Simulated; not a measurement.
# What r²SCAN and HSE06 cost for Mo32CuS64

The system is a supercell of composition Mo32CuS64 with a charge of +1 per cell. A run at the HSE06 level (97 atoms, 1×1×1 shifted k mesh) took 45 s, on one NVIDIA H100 GPU and 4 threads of an AMD EPYC 7R13 (Zen 3). Every run below took under a minute.

Cell: 97 atoms, edges of 12.489, 12.489 and 12.083 Å, angles of 90°, 90° and 120°, 16.83 Å³ per atom. Single points with forces, run with an electronic-structure code. Settings: a 1×1×1 shifted k mesh; no spin polarisation. Each one ran with one NVIDIA H100 GPU and 4 threads of an AMD EPYC 7R13 (Zen 3).

| Method | Basis | Gap (eV) | Largest force (eV/Å) | Wall time |
| --- | --- | --- | --- | --- |
| r²SCAN | PAW (an earlier set), 500 eV | 1.27 | 0.214 | 8.1 s |
| HSE06 | PAW (an earlier set), 420 eV | 1.76 | 0.613 | 45 s |

No cost ratio is given, since the runs differ in settings.

Times are wall-clock times, each measured once on a shared host, where other jobs can slow it. Other jobs may have used the GPU too. The times of the program are those of a development build of December 2026. Gaps lie between the cell's highest filled and lowest empty level on the k mesh. Results belong to these settings; their convergence is not shown here.
